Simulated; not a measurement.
# C5H7NO3 at 3 levels of theory: results, times and hardware

C5H7NO3 (SMILES CC(=O)OC=CNC=O) has 16 atoms, and is taken here as neutral and with spin multiplicity 1. A run at the CCSD(T)/def2-SVP level (161 basis functions) took 94 s, on 4 threads of an Arm Neoverse V1. Every run below took under five minutes.

Neighbour distances include: C–O 1.20 to 1.38 Å, C–N 1.37 to 1.39 Å, C–C 1.34 to 1.50 Å, N–H 1.01 Å. Single points, run with an electronic-structure code. Hardware for each run: 4 threads of an Arm Neoverse V1.

| Method | Basis | Energy (hartree) | Correlation energy (hartree) | Wall time | Notes |
| --- | --- | --- | --- | --- | --- |
| MP2 | def2-TZVPP (377 functions) | −474.34110 | −1.69129 | 15 s | 9 frozen orbitals |
| CCSD(T) | def2-SVP (161 functions) | −473.56011 | −1.46137 | 94 s | 9 frozen orbitals |

No cost ratio is given, since the runs differ in settings.

Another geometry was used too. Neighbour distances include: C–O 1.20 to 1.38 Å, C–N 1.36 to 1.39 Å, C–C 1.33 to 1.50 Å, N–H 1.01 Å. Single point, run with an electronic-structure code. Settings: def2-SVP (161 functions); no search from other starts. r²SCAN-D4 took 2.5 s on 4 threads of an Arm Neoverse V1. Result: energy −474.56888 hartree.

The CCSD(T)/def2-SVP run was launched with `dft run input.yaml --threads 4 --pin off --max-ram 7830MiB --events-out events.jsonl --progress --plain --runs-dir runs`.

Times are wall-clock times, each measured once on a host shared with other jobs, which makes it rough. The program was a development build of December 2026, and later builds may differ in speed. Unless noted, its times include a search for a lower state from other starts. The results hold for the settings shown, and need not be converged.
